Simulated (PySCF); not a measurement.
# C6H8O: results and run times by method

C6H8O (SMILES C=CC1=COCC1) has 15 atoms, and is taken here as neutral and with spin multiplicity 1. A run at the B3LYP/def2-SVP level (138 basis functions) needed 7.8 s in PySCF, on 1 thread of an Arm Neoverse V1. Every run below took under a minute.

Neighbour distances: C–O 1.35 to 1.43 Å, C–C 1.33 to 1.54 Å, C–H 1.07 to 1.09 Å. NMR calculation, computed with PySCF 2.14.0 (with in-house routines). Settings: pcSseg-1 (159 functions); density fitting; continuum solvent, methanol. B97-2 took 17 s on 1 thread of an Arm Neoverse V1. Result: mean C shielding 83.5 ppm, mean H shielding 26.83 ppm, HOMO–LUMO gap 4.80 eV.

The geometry is the same as above. Single point, computed with PySCF 2.14.0 (with in-house routines). Settings: def2-SVP (138 functions); density fitting; continuum solvent, methanol. B3LYP took 7.8 s on 1 thread of an Arm Neoverse V1. Result: energy −308.40211 hartree, HOMO–LUMO gap 4.72 eV, dipole 1.45 D.

Each time is the wall time of a single run on a shared host, where other jobs can slow it. Results belong to these settings; their convergence is not shown here.
